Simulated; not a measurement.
# What PBE and MP2 cost for Sn3O3F6

Sn3O3F6 has 12 atoms, and is taken here as neutral and with spin multiplicity 1. A run at the MP2/def2-SVP level (204 basis functions) took 12 s, on 4 threads of an Arm Neoverse V1, building on an earlier run.

Neighbour distances: Sn–Sn 3.47 Å, Sn–F 1.93 to 1.94 Å, Sn–O 1.99 Å. Single points, computed with an electronic-structure code. Settings: no search from other starts. Each run used 4 threads of an Arm Neoverse V1.

| Method | Basis | Energy (hartree) | Correlation energy (hartree) | HOMO–LUMO gap (eV) | Dipole (D) | Wall time | Notes |
| --- | --- | --- | --- | --- | --- | --- | --- |
| BLYP-D4 | def2-TZVP (429 functions) | −1468.14310 | – | 3.25 | – | 17 s | core potential; started from an earlier run |
| PBE-D4 | def2-TZVP (429 functions) | −1467.54250 | – | 3.32 | – | 16 s | core potential; started from an earlier run |
| r²SCAN-D4 | def2-TZVP (429 functions) | −1468.21896 | – | 3.90 | 0.18 | 29 s | core potential; started from an earlier run; also forces |
| HF | STO-3G (126 functions) | −18699.78776 | – | 14.18 | – | 6.0 s |  |
| BHLYP-D4 | def2-TZVP (429 functions) | −1467.76795 | – | 8.43 | – | 44 s | core potential; started from an earlier run |
| PBE0-D4 | def2-TZVP (429 functions) | −1467.51757 | – | 5.92 | – | 44 s | core potential; started from an earlier run |
| B2PLYP | STO-3G (126 functions) | −18706.67819 | – | – | – | 11 s | 63 frozen orbitals |
| MP2 | def2-SVP (204 functions) | −1462.80758 | −2.01815 | – | – | 12 s | 21 frozen orbitals; core potential; started from an earlier run |

At the same numerical settings on the same kind of machine, B2PLYP/STO-3G took about 1.7 times as long as HF/STO-3G. No ratio to HF/STO-3G is drawn for BHLYP-D4/def2-TZVP, PBE0-D4/def2-TZVP or MP2/def2-SVP, since the runs differ in settings.

The MP2/def2-SVP run was launched with `dft run in.yaml --threads 4 --pin off --events-out ev --progress --plain --max-ram 6963MiB`.

Times are wall-clock times, each measured once on a host shared with other jobs, which makes it rough. The times of the program are those of a development build of December 2026. Results belong to these settings; their convergence is not shown here.
